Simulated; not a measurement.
# What HF and r²SCAN cost for C2H5MgSi

C2H5MgSi (SMILES [MgH][Si+]1CC1) has 9 atoms, and is taken here with a charge of +1 and with spin multiplicity 1. A run at the r²SCAN-D4/def2-SVP level (89 basis functions) took 1.9 s, on 2 threads of an Arm Neoverse V2. Every run below took under ten seconds.

Neighbour distances include: Mg–Si 2.65 Å, Si–C 1.92 Å, C–C 1.53 Å, Mg–H 1.58 Å. Single points, computed with an electronic-structure code. Hardware for each run: 2 threads of an Arm Neoverse V2.
- r²SCAN-D4 (def2-SVP, 89 functions; no search from other starts): 1.9 s; energy −568.12228 hartree
- HF (STO-3G, 33 functions): 0.10 s; energy −560.23368 hartree

No ratio is drawn from the two times, since the runs differ in settings.

The r²SCAN-D4/def2-SVP run was launched with `dft run input.yaml --threads 2 --pin off --max-ram 4350MiB --events-out events.jsonl --progress --plain --runs-dir runs`.

Each time is the wall time of a single run on a host shared with other jobs, which makes it rough. The program was a development build of December 2026, and later builds may differ in speed. Unless noted, its times include a search for a lower state from other starts. Results belong to these settings; their convergence is not shown here.
